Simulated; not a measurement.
# InGeSiHCl at 2 levels of theory: results, times and hardware

InGeSiHCl has 5 atoms, and is taken here as neutral and with spin multiplicity 2. A run at the r²SCAN-D4/def2-SVP level (99 basis functions) needed 2.2 s, on 2 threads of an Intel Xeon 6975P-C (Granite Rapids). Every run below took under ten seconds.

Neighbour distances include: In–Cl 2.54 Å, In–Si 2.89 Å, Ge–Si 2.36 Å, Si–Cl 2.62 Å. Single points, run with an electronic-structure code. Settings: unrestricted. Hardware for each run: 2 threads of an Intel Xeon 6975P-C (Granite Rapids).
- r²SCAN-D4 (def2-SVP, 99 functions; no search from other starts; core potential): 2.2 s; energy −3016.94780 hartree
- HF (STO-3G, 64 functions): 7.2 s; energy −8475.32579 hartree

No ratio is drawn from the two times, since the runs differ in settings. ⟨S²⟩ of the unrestricted determinant reaches 0.90, against 0.75 for a pure spin state.

The r²SCAN-D4/def2-SVP run was launched with `dft run input.yaml --threads 2 --pin off --max-ram 4350MiB --events-out events.jsonl --progress --plain --runs-dir runs`.

Each time is the wall time of a single run on a host shared with other jobs, which makes it rough. The program was a development build of December 2026, and later builds may differ in speed. Unless noted, its times include a search for a lower state from other starts. The results hold for the settings shown, and need not be converged.
